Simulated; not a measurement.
# Timings for Ga2N2H6F2: HF and r²SCAN

Ga2N2H6F2 has 12 atoms, and is taken here as neutral and with spin multiplicity 1. A run at the r²SCAN-D4/def2-SVP level (150 basis functions) needed 4.8 s, on 2 threads of an Arm Neoverse V1.

Neighbour distances include: Ga–F 1.78 to 1.83 Å, Ga–N 2.23 Å, N–N 1.43 Å, Ga–H 1.54 Å. No bond of normal length joins GaN2H6F and GaF, which come within 2.37 Å. Single points, run with an electronic-structure code. Each one ran with 2 threads of an Arm Neoverse V1.

| Method | Basis | Energy (hartree) | HOMO–LUMO gap (eV) | Wall time | Notes |
| --- | --- | --- | --- | --- | --- |
| r²SCAN-D4 | def2-SVP (150 functions) | −4161.67867 | 4.35 | 4.8 s | no search from other starts |
| HF | STO-3G (62 functions) | −4108.71250 | – | 4.2 s |  |

No ratio is drawn from the two times, since the runs differ in settings.

The r²SCAN-D4/def2-SVP run was launched with `dft run input.yaml --threads 2 --pin off --max-ram 6090MiB --events-out events.jsonl --progress --plain --runs-dir runs`.

Each time is the wall time of a single run on a shared host, where other jobs can slow it. The program was a development build of December 2026, and later builds may differ in speed. Unless noted, its times include a search for a lower state from other starts. Results belong to these settings; their convergence is not shown here.
